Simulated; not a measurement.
W18CuSe36 at 4 levels of theory: results, times and hardware

The system is a supercell of composition W18CuSe36. A run at the HSE06 level (55 atoms, 1×1×1 shifted k mesh) needed 4.1 min, on one NVIDIA H100 GPU and 2 threads of an AMD EPYC 7R13 (Zen 3), building on an earlier run. Every run below took under five minutes.

Cell: 55 atoms, edges of 9.750, 9.750 and 12.826 Å, angles of 90°, 90° and 120°, 19.20 Å³ per atom. Single points with forces, computed with an electronic-structure code. Settings: a 1×1×1 shifted k mesh; spin-polarised; total moment held. Hardware for each run: one NVIDIA H100 GPU and 2 threads of an AMD EPYC 7R13 (Zen 3).

Method  Basis                         Gap (eV)  Largest force (eV/Å)  Net moment (μB)  Wall time  Notes
LDA     PAW (an earlier set), 420 eV  0.04      0.515                 1.00             19 s
PBE     PAW (an earlier set), 550 eV  0.06      0.028                 1.00             18 s
r²SCAN  PAW (an earlier set), 500 eV  0.11      0.412                 1.00             29 s
HSE06   PAW (an earlier set), 420 eV  –         0.601                 –                4.1 min    started from an earlier run; also populations, field gradients and analysis of states

No ratio to PBE is drawn for r²SCAN or HSE06, since the runs differ in settings. At one k point in this cell, the results of HSE06 may be off.

Each time is the wall time of a single run on a host shared with other jobs, which makes it rough. Other jobs may have used the GPU too. The times of the program are those of a development build of December 2026. With spin, its times can include a search for a lower state. Gaps lie between the cell's highest filled and lowest empty level on the k mesh. The 1×1×1 mesh is coarse, and a denser one would cost more. Results belong to these settings; their convergence is not shown here.
